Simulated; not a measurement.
# The cost of calculations on Mg4Te3S

The system is a crystal of composition Mg4Te3S. A relaxation of cell and atoms at the r²SCAN+rVV10 level (8 atoms, 6×6×6 k mesh) finished in 78 s, on 4 threads of an Arm Neoverse V1. Every run below took under five minutes.

Starting cell: 8 atoms, space group R-3m, edges of 13.437 Å, angles of 17.4°, 23.58 Å³ per atom. Relaxation of cell and atoms, run with an electronic-structure code. Further output: fields on a grid. Settings: plane waves to 500 eV with PAW; a 6×6×6 k mesh; no spin polarisation. r²SCAN+rVV10 took 78 s on 4 threads of an Arm Neoverse V1. Result: relaxed volume 23.79 Å³/atom, gap 0.98 eV.

Starting cell: 8 atoms, space group R-3m, edges of 14.789 Å, angles of 17.3°, 31.31 Å³ per atom. Relaxation of cell and atoms, computed with an electronic-structure code. Settings: plane waves to 420 eV with PAW; a 6×6×6 k mesh; no spin polarisation. PBEsol took 51 s on 4 threads of an Arm Neoverse V1. Result: relaxed volume 23.58 Å³/atom, gap 0.43 eV.

The r²SCAN+rVV10 run was launched with `dft run input.yaml --threads 4 --pin off --max-ram 4608MiB --backend cpu --events-out ev --progress --plain --runs-dir out`.

Times are wall-clock times, each measured once on a shared host, where other jobs can slow it. The times of the program are those of a development build of December 2026. Gaps are read on the k mesh, which can miss the band edges. Results belong to these settings; their convergence is not shown here.
